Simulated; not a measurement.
# How long does CCSD(T) take for PNH?

PNH has 3 atoms, and is taken here as neutral and with spin multiplicity 4, which need not be its ground state. A run at the CCSD(T)/def2-QZVPP level (157 basis functions) took 47 s, on 4 threads of an Intel Xeon Platinum 8259CL (Cascade Lake). Every run below took under a minute.

Neighbour distances: P–N 1.55 Å, P–H 1.45 Å. Single points, run with an electronic-structure code.

| Method | Basis | Energy (hartree) | Correlation energy (hartree) | Dipole (D) | Wall time | Hardware | Notes |
| --- | --- | --- | --- | --- | --- | --- | --- |
| PBE | 6-31G (24 functions) | −396.17944 | – | – | 1.2 s | 1 thread, AMD EPYC 7R13 (Zen 3) | unrestricted |
| revPBE | 6-31G (24 functions) | −396.32638 | – | – | 1.1 s | 1 thread, AMD EPYC 7R13 (Zen 3) | unrestricted |
| r²SCAN | 6-31G (24 functions) | −396.34879 | – | 1.12 | 2.1 s | 1 thread, AMD EPYC 7R13 (Zen 3) | unrestricted; also forces |
| HF | 6-31G (24 functions) | −395.51988 | – | – | 0.28 s | 1 thread, AMD EPYC 7R13 (Zen 3) | unrestricted |
| B3LYP | 6-31G (24 functions) | −396.41767 | – | – | 0.83 s | 1 thread, AMD EPYC 7R13 (Zen 3) | unrestricted |
| PBE0 | 6-31G (24 functions) | −396.20530 | – | 1.86 | 2.0 s | 1 thread, AMD EPYC 7R13 (Zen 3) | unrestricted; also forces |
| ωB97M-V | 6-31G (24 functions) | −396.35337 | – | 1.91 | 7.5 s | 1 thread, AMD EPYC 7R13 (Zen 3) | unrestricted; also forces |
| B2PLYP | 6-31G (24 functions) | −396.17524 | – | – | 1.2 s | 1 thread, AMD EPYC 7R13 (Zen 3) | 6 frozen orbitals; unrestricted |
| RPA@PBE | 6-31G (24 functions) | −395.71530 | −0.24167 | – | 1.9 s | 1 thread, AMD EPYC 7R13 (Zen 3) | 6 frozen orbitals; unrestricted |
| CCSD(T) | 6-31G (24 functions) | −395.63791 | −0.11803 | – | 1.2 s | 1 thread, AMD EPYC 7R13 (Zen 3) | 6 frozen orbitals; unrestricted; also forces |
| CCSD(T) | def2-QZVPP (157 functions) | −395.99693 | −0.31770 | – | 47 s | 4 threads, Intel Xeon Platinum 8259CL (Cascade Lake) | 6 frozen orbitals; unrestricted |
| CCSDT(Q) | 6-31G (24 functions) | −395.63863 | −0.11874 | – | 3.0 s | 1 thread, AMD EPYC 7R13 (Zen 3) | 6 frozen orbitals; unrestricted |
| CCSDTQ | 6-31G (24 functions) | −395.63864 | −0.11876 | – | 24 s | 1 × NVIDIA H100 + 2 threads, AMD EPYC 7R13 (Zen 3) | 6 frozen orbitals; unrestricted |
| full CI | 6-31G (24 functions) | −395.63862 | – | – | 20 s | 1 × NVIDIA H100 + 2 threads, AMD EPYC 7R13 (Zen 3) | 6 frozen orbitals; restricted open-shell |

No ratio to PBE/6-31G is drawn for the higher levels, because of different hardware or settings or searches for a lower state. CCSDTQ/6-31G lies 0.73 millihartree below CCSD(T)/6-31G.

The CCSD(T)/def2-QZVPP run was launched with `dft run in.yaml --threads 4 --pin off --events-out ev --progress --plain --max-ram 9574MiB`.

Each time is the wall time of a single run on a shared host, where other jobs can slow it. Other jobs may have used the GPU too. The times of the program are those of a development build of December 2026. Unless noted, its times include a search for a lower state from other starts. Results belong to these settings; their convergence is not shown here.
